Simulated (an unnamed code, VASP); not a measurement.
# How long does r²SCAN take for PdSb2N4?

The system is a crystal of composition PdSb2N4. A relaxation of cell and atoms at the r²SCAN+rVV10 level (7 atoms, 6×6×4 k mesh) needed 35 min in VASP, with 1 MPI rank on an AMD EPYC (Zen 5).

Starting cell: 7 atoms, space group P-42m, edges of 4.626, 4.626 and 5.144 Å, angles of 90°, 15.73 Å³ per atom. Relaxation of cell and atoms, computed with VASP 6.6.1. Settings: plane waves to 660 eV with PAW (N, Pd, Sb); a 6×6×4 k mesh; no spin polarisation. r²SCAN+rVV10 took 35 min with 1 MPI rank on an AMD EPYC (Zen 5). Result: relaxed volume 15.77 Å³/atom, no gap.

The time of r²SCAN+rVV10 includes a first relaxation with PBE, which took 7.1 min.

Starting cell: 7 atoms, space group P1, edges of 4.609, 4.658 and 5.234 Å, angles of 90.9°, 90.4° and 90.2°, 16.05 Å³ per atom. Relaxation of cell and atoms, run with the unnamed code. Settings: plane waves to 420 eV with PAW; a 4×4×4 k mesh; no spin polarisation. PBEsol result: relaxed volume 13.09 Å³/atom, no gap.

Each step of the r²SCAN+rVV10 run was launched with `mpirun -np 1 vasp_std > vasp.out`.

Each time is the wall time of a single run on a host shared with other jobs, which makes it rough. The unnamed code was a development build of December 2026. The results hold for the settings shown, and need not be converged.
